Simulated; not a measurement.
# How long does r²SCAN take for CH3F3Zr?

CH3F3Zr has 8 atoms, and is taken here as neutral and with spin multiplicity 1. A run at the r²SCAN-D4/def2-SVP level (102 basis functions) needed 2.5 s, on 2 threads of an Arm Neoverse V1. Every run below took under ten seconds.

Neighbour distances: Zr–F 2.18 Å, Zr–C 2.46 Å, C–F 1.32 to 1.51 Å, Zr–H 1.83 to 1.86 Å. Single points, computed with an electronic-structure code. Hardware for each run: 2 threads of an Arm Neoverse V1.
- r²SCAN-D4 (def2-SVP, 102 functions; no search from other starts; core potential): 2.5 s; energy −385.97976 hartree, HOMO–LUMO gap 3.40 eV
- HF (STO-3G, 50 functions): 0.42 s; energy −3836.49156 hartree

No ratio is drawn from the two times, since the runs differ in settings.

The r²SCAN-D4/def2-SVP run was launched with `dft run input.yaml --threads 2 --pin off --max-ram 5220MiB --events-out events.jsonl --progress --plain --runs-dir runs`.

Times are wall-clock times, each measured once on a host shared with other jobs, which makes it rough. The program was a development build of December 2026, and later builds may differ in speed. Unless noted, its times include a search for a lower state from other starts. Results belong to these settings; their convergence is not shown here.
